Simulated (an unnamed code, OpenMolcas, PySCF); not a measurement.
How long does CCSD(T) take for CH7BNP?

CH7BNP (SMILES CB(N)P) has 11 atoms, and is taken here as neutral and with spin multiplicity 3, which need not be its ground state. A run at the CCSD(T)/def2-SVP level (95 basis functions) needed 92 s in the unnamed code, on 1 thread of an Intel Xeon 6975P-C (Granite Rapids).

Neighbour distances include: B–P 1.94 Å, B–N 1.39 Å, B–C 1.57 Å, P–H 1.42 Å. Single points, computed with the unnamed code. Settings: def2-SVP (95 functions); unrestricted. Each one ran with 1 thread of an Intel Xeon 6975P-C (Granite Rapids).

Method   Energy (hartree)  Correlation energy (hartree)  Wall time  Notes
PBE      −462.60750        –                             9.3 s
revPBE   −462.83804        –                             11 s
r²SCAN   −462.83595        –                             19 s
HF       −461.47441        –                             14 s
B3LYP    −462.95817        –                             14 s
PBE0     −462.65469        –                             16 s
ωB97M-V  −462.82505        –                             1.7 min
MP2      −461.98807        −0.51366                      15 s       8 frozen orbitals
CCSD(T)  −462.06354        −0.58913                      92 s       8 frozen orbitals

No ratio to PBE is drawn for the higher levels, because of different settings or searches for a lower state. MP2 gives 87 % of the correlation energy of CCSD(T).

The geometry is the same as above. Single points, run with PySCF 2.14.0. Settings: def2-SVP (95 functions); unrestricted. Each one ran with 1 thread of an Arm Neoverse V2.

Method   Energy (hartree)  Dipole (D)  Notes
ωB97M-V  −462.82505        1.52
B2PLYP   −462.64674        –           8 frozen orbitals

The geometry is the same as above. Single points, run with OpenMolcas 26.06. Settings: def2-SVP (95 functions); unrestricted. Hardware for each run: 1 thread of an AMD EPYC 7R43 (Zen 3).

Method  Energy (hartree)  Dipole (D)
PBE     −462.60750        1.65
r²SCAN  −462.83594        1.48
HF      −461.47441        1.85
PBE0    −462.65469        1.43

The CCSD(T) run was launched with:
    dft run molecule.yaml --threads 1 --pin off --max-ram 3480MiB --events-out events.jsonl --progress --plain --runs-dir runs

Each time is the wall time of a single run on a host shared with other jobs, which makes it rough. The times of the unnamed code are those of a development build of December 2026. Unless noted, its times include a search for a lower state from other starts. The results hold for the settings shown, and need not be converged.
